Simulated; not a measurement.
# How long does PBE0 take for Ti3Al5?

Ti3Al5 has 8 atoms, and is taken here with a charge of +1 and with spin multiplicity 1. A run at the PBE0-D4/def2-TZVP level (320 basis functions) finished in 46 s, on 4 threads of an Arm Neoverse V1, building on an earlier run. Every run below took under a minute.

Neighbour distances: Ti–Ti 2.56 to 2.60 Å, Ti–Al 2.61 to 2.70 Å, Al–Al 2.57 to 2.81 Å. Single points, run with an electronic-structure code. Settings: def2-TZVP (320 functions); no search from other starts; started from an earlier run. Each one ran with 4 threads of an Arm Neoverse V1.

| Method | Energy (hartree) | HOMO–LUMO gap (eV) | Wall time | Notes |
| --- | --- | --- | --- | --- |
| PBE-D4 | −3759.02686 | 0.28 | 14 s | also forces |
| r²SCAN-D4 | −3760.05780 | 0.39 | 33 s |  |
| PBE0-D4 | −3759.07502 | 1.61 | 46 s |  |

No ratio to PBE-D4 is drawn for r²SCAN-D4 or PBE0-D4, since the runs differ in settings.

The PBE0-D4 run was launched with `dft run in.yaml --threads 4 --pin off --events-out ev --progress --plain --max-ram 6963MiB`.

Each time is the wall time of a single run on a host shared with other jobs, which makes it rough. The program was a development build of December 2026, and later builds may differ in speed. Results belong to these settings; their convergence is not shown here.
